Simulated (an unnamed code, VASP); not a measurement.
# Be4Zn11Te4Se11: results and run times by method

The system is an interface cell of composition Be4Zn11Te4Se11. A run at the HSE06 level (30 atoms, 4×4×1 k mesh) needed 43 s in the unnamed code, on one NVIDIA GB300 GPU and 8 threads of an Arm Neoverse V2.

Cell: 30 atoms, edges of 3.963, 3.963 and 48.885 Å, angles of 90°, 90° and 120°. Single point with forces, populations and analysis of states, run with the unnamed code. Settings: plane waves to 420 eV with PAW; a 4×4×1 k mesh; no spin polarisation. HSE06 took 43 s on one NVIDIA GB300 GPU and 8 threads of an Arm Neoverse V2. Result: gap 1.47 eV, largest force 0.165 eV/Å.

The cell is the same as above. Single point with forces and stress, run with VASP 6.6.1. Settings: plane waves to 520 eV with PAW (Be, Se, Te, Zn); a 6×6×1 k mesh; no spin polarisation; PBEsol. Result: gap 0.46 eV, largest force 0.016 eV/Å.

The HSE06 run was launched with `dft run in.yaml --threads 8 --pin off --max-ram 118750MiB --runs-dir r --events-out ev --progress --plain --backend cuda --devices 0,`.

Times are wall-clock times, each measured once on a host shared with other jobs, which makes it rough. Other jobs may have used the GPU too. The times of the unnamed code are those of a development build of December 2026. Gaps lie between the cell's highest filled and lowest empty level on the k mesh. Results belong to these settings; their convergence is not shown here.
